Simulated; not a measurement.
Zn25C2H8O25: results and run times by method

The system is a slab of composition Zn25C2H8O25. A run at the HSE06-D3(BJ) level (60 atoms, 1×1×1 k mesh) finished in 14 s, on one NVIDIA H100 GPU and 4 threads of an AMD EPYC 7R13 (Zen 3).

Cell: 60 atoms, edges of 9.750, 10.414 and 19.253 Å, angles of 90°. Single points, run with an electronic-structure code. Settings: a 1×1×1 k mesh; no spin polarisation. Each one ran with one NVIDIA H100 GPU and 4 threads of an AMD EPYC 7R13 (Zen 3).

Method        Basis        Gap (eV)  Largest force (eV/Å)  Wall time  Notes
PBE-D3(BJ)    PAW, 420 eV  0.92      1.584                 3.4 s      also forces
r²SCAN+rVV10  PAW, 500 eV  1.20      1.926                 15 s       also forces
HSE06-D3(BJ)  PAW, 420 eV  2.06      –                     14 s

No ratio to PBE-D3(BJ) is drawn for r²SCAN+rVV10 or HSE06-D3(BJ), since the runs differ in settings. The gap is 1.14 eV wider with HSE06-D3(BJ) than with PBE-D3(BJ). The forces show that the atoms are well away from equilibrium.

Each time is the wall time of a single run on a shared host, where other jobs can slow it. Other jobs may have used the GPU too. The program was a development build of December 2026, and later builds may differ in speed. Gaps lie between the cell's highest filled and lowest empty level on the k mesh. Results belong to these settings; their convergence is not shown here.
